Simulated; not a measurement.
# The cost of calculations on Sn3F6

Sn3F6 has 9 atoms, and is taken here with a charge of −1 and with spin multiplicity 2. A run at the HSE06-D4/def2-SVP level (162 basis functions) took 9.0 s, on 4 threads of an Arm Neoverse V2, building on an earlier run. Every run below took under ten seconds.

Neighbour distances: Sn–F 2.20 Å. Single points, run with an electronic-structure code. Settings: def2-SVP (162 functions); unrestricted; no search from other starts; core potential. Each run used 4 threads of an Arm Neoverse V2.
- PBE-D4 (started from an earlier run): 5.5 s; energy −1241.30343 hartree
- HSE06-D4 (started from an earlier run): 9.0 s; energy −1241.26521 hartree
- PBE0-D4: 9.0 s; energy −1241.29285 hartree

No ratio to PBE-D4 is drawn for HSE06-D4 or PBE0-D4, because of different settings or a start from an earlier run. The highest filled level lies above zero in at least one run, where the extra charge is then held only by the finite basis.

The HSE06-D4 run was launched with `dft run in.yaml --threads 4 --pin off --events-out ev --progress --plain --max-ram 4787MiB`.

Each time is the wall time of a single run on a shared host, where other jobs can slow it. The times of the program are those of a development build of December 2026. The results hold for the settings shown, and need not be converged.
